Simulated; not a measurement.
# What PBE and PBE0 cost for Ge5PH12

Ge5PH12 has 18 atoms, and is taken here with a charge of +1 and with spin multiplicity 3, which need not be its ground state. A run at the PBE0-D4/def2-SVP level (238 basis functions) needed 73 s, on 4 threads of an Arm Neoverse V2. Every run below took under five minutes.

Neighbour distances: Ge–Ge 2.43 to 2.44 Å, Ge–P 2.37 Å, Ge–H 1.53 to 1.54 Å, P–H 1.42 Å. Single points, run with an electronic-structure code. Settings: unrestricted; no search from other starts. Hardware for each run: 4 threads of an Arm Neoverse V2.

| Method | Basis | Energy (hartree) | Wall time | Notes |
| --- | --- | --- | --- | --- |
| PBE-D4 | def2-SVP (238 functions) | −10730.05804 | 44 s | started from an earlier run |
| PBEsol | STO-3G (111 functions) | −10599.41570 | 17 s |  |
| PBE0-D4 | def2-SVP (238 functions) | −10730.36388 | 73 s |  |

No ratio to PBE-D4/def2-SVP is drawn for PBE0-D4/def2-SVP, since the runs differ in settings.

The PBE0-D4/def2-SVP run was launched with `dft run in.yaml --threads 4 --pin off --events-out ev --progress --plain --max-ram 4787MiB`.

Times are wall-clock times, each measured once on a shared host, where other jobs can slow it. The times of the program are those of a development build of December 2026. The results hold for the settings shown, and need not be converged.
